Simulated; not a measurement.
# The cost of calculations on Sb2P2

Sb2P2 has 4 atoms, and is taken here with a charge of +1 and with spin multiplicity 2. A run at the PBE0-D4/def2-TZVP level (174 basis functions) finished in 19 s, on 4 threads of an Intel Xeon at 2.5 GHz, building on an earlier run. Every run below took under a minute.

Neighbour distances: Sb–Sb 2.81 Å, Sb–P 2.55 Å, P–P 2.24 Å. Single points, computed with an electronic-structure code. Settings: def2-TZVP (174 functions); unrestricted; no search from other starts; core potential; started from an earlier run. Hardware for each run: 4 threads of an Intel Xeon at 2.5 GHz.

| Method | Energy (hartree) | Wall time |
| --- | --- | --- |
| PBE-D4 | −1162.73555 | 11 s |
| r²SCAN-D4 | −1163.16882 | 33 s |
| PBE0-D4 | −1162.79552 | 19 s |

No ratio to PBE-D4 is drawn for r²SCAN-D4 or PBE0-D4, because of a start from an earlier run.

The PBE0-D4 run was launched with `dft run in.yaml --threads 4 --pin off --events-out ev --progress --plain --max-ram 3916MiB`.

Times are wall-clock times, each measured once on a shared host, where other jobs can slow it. The program was a development build of December 2026, and later builds may differ in speed. Results belong to these settings; their convergence is not shown here.
